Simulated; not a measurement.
# Fe13O14: results and run times by method

The system is a periodic cell of composition Fe13O14. A run at the r²SCAN level (27 atoms, 5×5×5 k mesh) took 12 min, on 2 threads of an Arm Neoverse V2.

Cell: 27 atoms, space group R-3, edges of 6.895 Å, angles of 72.1°, 10.68 Å³ per atom. Single points with forces, stress, populations and field gradients, computed with an electronic-structure code. Settings: a 5×5×5 k mesh; spin-polarised. Each run used 2 threads of an Arm Neoverse V2.
- PBE (plane waves to 420 eV with PAW): 4.7 min; no gap, pressure −7.3 GPa, largest force 0.746 eV/Å, net moment 54.00 μB
- r²SCAN (plane waves to 500 eV with PAW): 12 min; no gap, pressure −11.7 GPa, net moment 54.00 μB

No cost ratio is given, since the runs differ in settings. The forces show that the atoms are well away from equilibrium.

The r²SCAN run was launched with `dft run input.yaml --threads 2 --pin off --max-ram 5120MiB --backend cpu --events-out ev --progress --plain --runs-dir out`.

Each time is the wall time of a single run on a shared host, where other jobs can slow it. The times of the program are those of a development build of December 2026. With spin, its times can include a search for a lower state. Some runs may not have reached the lowest state. Results belong to these settings; their convergence is not shown here.
